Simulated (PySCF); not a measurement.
# What TPSS and ωB97X cost for C4H9O

C4H9O (SMILES C=C(C)[OH+]C) has 14 atoms, and is taken here with a charge of +1 and with spin multiplicity 1. A run at the ωB97X-D3(BJ)/def2-TZVP level (209 basis functions) finished in 7.9 s in PySCF, on 1 thread of an Arm Neoverse V2.

Neighbour distances: C–O 1.46 to 1.47 Å, C–C 1.32 to 1.48 Å, O–H 0.98 Å, C–H 1.09 to 1.10 Å. Single points, computed with PySCF 2.14.0 (with in-house routines). Settings: def2-TZVP (209 functions); density fitting. Each one ran with 1 thread of an Arm Neoverse V2.

| Method | Energy (hartree) | HOMO–LUMO gap (eV) | Wall time |
| --- | --- | --- | --- |
| TPSS | −232.87102 | 5.82 | 31 s |
| ωB97X-D3(BJ) | −232.93131 | 12.24 | 7.9 s |

No ratio is drawn from the two times, since the runs differ in settings.

Each time is the wall time of a single run on a host shared with other jobs, which makes it rough. Results belong to these settings; their convergence is not shown here.
